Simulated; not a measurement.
Timings for GaPH2: PBE, CCSDTQ and more

GaPH2 has 4 atoms, and is taken here as neutral and with spin multiplicity 5, which need not be its ground state. A run at the CCSDTQ/STO-3G level (29 basis functions) needed 80 s, on 1 thread of an AMD EPYC.

Neighbour distances: Ga–P 2.32 Å, Ga–H 1.57 Å. Single points, computed with an electronic-structure code. Each one ran with 1 thread of an AMD EPYC.

Method               Basis                   Energy (hartree)  Correlation energy (hartree)  Dipole (D)  Wall time  Notes
BLYP                 cc-pVDZ (55 functions)  −2267.22202       –                             –           15 s       unrestricted
PBE                  cc-pVDZ (55 functions)  −2266.70710       –                             –           15 s       unrestricted
r²SCAN               cc-pVDZ (55 functions)  −2267.12543       –                             3.24        20 s       unrestricted; also forces
HF                   cc-pVDZ (55 functions)  −2264.95209       –                             –           4.3 s      unrestricted
B3LYP                cc-pVDZ (55 functions)  −2267.22712       –                             –           6.5 s      unrestricted
PBE0                 cc-pVDZ (55 functions)  −2266.77793       –                             3.43        8.5 s      unrestricted; also forces
ωB97X-V              cc-pVDZ (55 functions)  −2266.91033       –                             –           19 s       unrestricted
B2PLYP               cc-pVDZ (55 functions)  −2266.60298       –                             –           9.5 s      19 frozen orbitals; unrestricted
MP2                  cc-pVDZ (55 functions)  −2265.08486       −0.13501                      –           14 s       19 frozen orbitals; restricted open-shell
RPA@PBE              cc-pVDZ (55 functions)  −2265.21004       −0.29529                      –           23 s       19 frozen orbitals; unrestricted
FIC-NEVPT4(SD)(8,6)  STO-3G (29 functions)   −2239.07819       –                             –           20 s       frozen core; restricted open-shell
CCSD(T)              cc-pVDZ (55 functions)  −2265.12637       −0.17428                      –           20 s       19 frozen orbitals; unrestricted; also forces
CCSDT                6-31G* (58 functions)   −2264.83666       −0.15789                      –           45 s       19 frozen orbitals; restricted open-shell
CCSDT(Q)             cc-pVDZ (55 functions)  −2265.12772       −0.17563                      –           47 s       19 frozen orbitals; unrestricted
CCSDTQ               STO-3G (29 functions)   −2239.06216       −0.03470                      –           80 s       19 frozen orbitals; unrestricted; no search from other starts

No ratio to PBE/cc-pVDZ is drawn for the higher levels, because of different settings or searches for a lower state. CCSDT(Q)/cc-pVDZ lies 1.35 millihartree below CCSD(T)/cc-pVDZ.

The CCSDTQ/STO-3G run was launched with:
    dft run in.yaml --threads 1 --pin off --events-out ev --progress --plain --max-ram 2393MiB

Each time is the wall time of a single run on a shared host, where other jobs can slow it. The times of the program are those of a development build of December 2026. Unless noted, its times include a search for a lower state from other starts. Results belong to these settings; their convergence is not shown here.
